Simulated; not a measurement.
# The cost of calculations on Ge21H28

Ge21H28 has 49 atoms, and is taken here with a charge of −1 and with spin multiplicity 2. A run at the PBE0-D4/def2-TZVP level (1176 basis functions) took 42 s, on one NVIDIA H100 GPU and 11 threads of an AMD EPYC 7R13 (Zen 3). Every run below took under a minute.

Neighbour distances: Ge–Ge 2.43 to 2.45 Å, Ge–H 1.54 to 1.55 Å. Single points, computed with an electronic-structure code. Settings: def2-TZVP (1176 functions); unrestricted; no search from other starts; density fitting. Hardware for each run: one NVIDIA H100 GPU and 11 threads of an AMD EPYC 7R13 (Zen 3).

| Method | Energy (hartree) | Wall time | Notes |
| --- | --- | --- | --- |
| PBE-D4 | −43627.92882 | 18 s | started from an earlier run |
| PBE0-D4 | −43629.08837 | 42 s |  |

No cost ratio is given, since the runs differ in settings. The highest filled level lies above zero in at least one run, where the extra charge is then held only by the finite basis.

The PBE0-D4 run was launched with `dft run in.yaml --threads 11 --pin off --events-out ev --progress --plain --max-ram 174080MiB --backend cuda --devices 0, --max-vram 75GiB`.

Each time is the wall time of a single run on a host shared with other jobs, which makes it rough. The program was a development build of December 2026, and later builds may differ in speed. Results belong to these settings; their convergence is not shown here.
